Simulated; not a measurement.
# Timings for BeAl15N16: PBE, HSE06 and more

The system is a supercell of composition BeAl15N16 with a charge of +1 per cell. A run at the HSE06 level (32 atoms, 1×1×1 shifted k mesh) needed 9.7 s, on 8 threads of an Intel Xeon Platinum 8488C (Sapphire Rapids), building on an earlier run. Every run below took under ten seconds.

Cell: 32 atoms, edges of 6.260, 6.260 and 10.035 Å, angles of 90°, 90° and 120°, 10.64 Å³ per atom. Single points with forces, computed with an electronic-structure code. Settings: a 1×1×1 shifted k mesh; no spin polarisation. Each one ran with 8 threads of an Intel Xeon Platinum 8488C (Sapphire Rapids).
- LDA (plane waves to 420 eV with PAW (an earlier set)): 1.2 s; gap 0.30 eV, largest force 0.112 eV/Å
- PBE (plane waves to 550 eV with PAW (an earlier set)): 1.9 s; gap 0.31 eV, largest force 0.012 eV/Å
- r²SCAN (plane waves to 500 eV with PAW (an earlier set)): 2.9 s; gap 0.33 eV, largest force 0.170 eV/Å
- HSE06 (plane waves to 420 eV with PAW (an earlier set); started from an earlier run; also populations and analysis of states): 9.7 s; gap 0.79 eV, largest force 0.415 eV/Å

No ratio to PBE is drawn for r²SCAN or HSE06, since the runs differ in settings. From LDA to HSE06 the gap goes from 0.30 to 0.79 eV. At one k point in this cell, the results of HSE06 may be off.

The HSE06 run was launched with `dft run input.yaml --threads 8 --pin off --max-ram 19783MiB --backend cpu --events-out ev --progress --plain --runs-dir out`.

Times are wall-clock times, each measured once on a host shared with other jobs, which makes it rough. The times of the program are those of a development build of December 2026. Gaps lie between the cell's highest filled and lowest empty level on the k mesh. The 1×1×1 mesh is coarse, and a denser one would cost more. Results belong to these settings; their convergence is not shown here.
